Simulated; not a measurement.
# What r²SCAN and CCSD(T) cost for C6H7NO

C6H7NO (SMILES Cc1ccc(C=O)[nH]1) has 15 atoms, and is taken here as neutral and with spin multiplicity 1. A run at the CCSD(T)/def2-SVP level (147 basis functions) needed 1.8 min, on 2 threads of an Intel Xeon at 2.5 GHz (Skylake/Cascade Lake).

Neighbour distances include: C–O 1.22 Å, C–N 1.36 to 1.38 Å, C–C 1.40 to 1.49 Å, N–H 1.01 Å. Single points, run with an electronic-structure code. Hardware for each run: 2 threads of an Intel Xeon at 2.5 GHz (Skylake/Cascade Lake).
- MP2 (def2-TZVPP, 346 functions; 8 frozen orbitals): 45 s; energy −362.12072 hartree, correlation energy −1.39625 hartree
- CCSD(T) (def2-SVP, 147 functions; 8 frozen orbitals): 1.8 min; energy −361.55024 hartree, correlation energy −1.23058 hartree

No cost ratio is given, since the runs differ in settings.

Another geometry was used too. Neighbour distances include: C–O 1.22 Å, C–N 1.35 to 1.37 Å, C–C 1.39 to 1.49 Å, N–H 1.01 Å. Single point, run with an electronic-structure code. Settings: def2-SVP (147 functions); no search from other starts. r²SCAN-D4 took 6.0 s on 2 threads of an Intel Xeon at 2.5 GHz (Skylake/Cascade Lake). Result: energy −362.35991 hartree, HOMO–LUMO gap 3.79 eV.

The CCSD(T)/def2-SVP run was launched with `dft run input.yaml --threads 2 --pin off --max-ram 5220MiB --events-out events.jsonl --progress --plain --runs-dir runs`.

Times are wall-clock times, each measured once on a shared host, where other jobs can slow it. The times of the program are those of a development build of December 2026. Unless noted, its times include a search for a lower state from other starts. The results hold for the settings shown, and need not be converged.
